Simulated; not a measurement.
# What PBE and CCSD(T) cost for CH2BNS

CH2BNS has 6 atoms, and is taken here with a charge of +1 and with spin multiplicity 2. A run at the CCSD(T)/def2-TZVPP level (163 basis functions) took 47 s, on 4 threads of an Arm Neoverse V2, building on an earlier run. Every run below took under a minute.

Neighbour distances: C–S 1.57 Å, C–N 1.19 Å, B–N 1.40 Å, B–H 1.19 Å. Single points, computed with an electronic-structure code. Settings: unrestricted; no search from other starts; started from an earlier run. Hardware for each run: 4 threads of an Arm Neoverse V2.

| Method | Basis | Energy (hartree) | Correlation energy (hartree) | Wall time | Notes |
| --- | --- | --- | --- | --- | --- |
| PBE-D4 | def2-TZVP (142 functions) | −516.50381 | – | 1.4 s |  |
| r²SCAN-D4 | def2-TZVP (142 functions) | −516.72523 | – | 3.2 s |  |
| PBE0-D4 | def2-TZVP (142 functions) | −516.53082 | – | 1.9 s |  |
| CCSD(T) | def2-TZVPP (163 functions) | −516.07561 | −0.62068 | 47 s | 8 frozen orbitals |

No ratio to PBE-D4/def2-TZVP is drawn for r²SCAN-D4/def2-TZVP, PBE0-D4/def2-TZVP or CCSD(T)/def2-TZVPP, because of different settings or a start from an earlier run. ⟨S²⟩ of the unrestricted determinant reaches 0.93, against 0.75 for a pure spin state.

The CCSD(T)/def2-TZVPP run was launched with `dft run in.yaml --threads 4 --pin off --events-out ev --progress --plain --max-ram 3916MiB`.

Times are wall-clock times, each measured once on a host shared with other jobs, which makes it rough. The times of the program are those of a development build of December 2026. Results belong to these settings; their convergence is not shown here.
